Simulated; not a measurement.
CH3AlOSb: results and run times by method

CH3AlOSb has 7 atoms, and is taken here with a charge of −1 and with spin multiplicity 3, which need not be its ground state. A run at the PBE0/def2-TZVPD level (203 basis functions) needed 19 s, on 2 threads of an Intel Xeon Platinum 8488C (Sapphire Rapids).

Neighbour distances: Al–Sb 2.55 Å, C–Sb 2.26 Å, Al–O 1.65 Å, C–H 1.10 Å. Single point, computed with an electronic-structure code. Settings: def2-TZVPD (203 functions); unrestricted; core potential. PBE0 took 19 s on 2 threads of an Intel Xeon Platinum 8488C (Sapphire Rapids). Result: energy −597.64975 hartree.

Another geometry was used too. Neighbour distances: Al–Sb 2.55 Å, C–Sb 2.15 Å, Al–O 1.59 Å, C–H 1.08 to 1.09 Å. Single point, run with an electronic-structure code. Settings: def2-SVPD (123 functions); unrestricted; no search from other starts; core potential. r²SCAN-D4 took 5.4 s on 2 threads of an Intel Xeon Platinum 8488C (Sapphire Rapids). Result: energy −597.66699 hartree.

The highest filled level lies above zero in at least one run, where the extra charge is then held only by the finite basis.

The PBE0/def2-TZVPD run was launched with:
    dft run input.yaml --threads 2 --pin off --max-ram 4350MiB --events-out events.jsonl --progress --plain --runs-dir runs

Each time is the wall time of a single run on a shared host, where other jobs can slow it. The times of the program are those of a development build of December 2026. Unless noted, its times include a search for a lower state from other starts. Results belong to these settings; their convergence is not shown here.
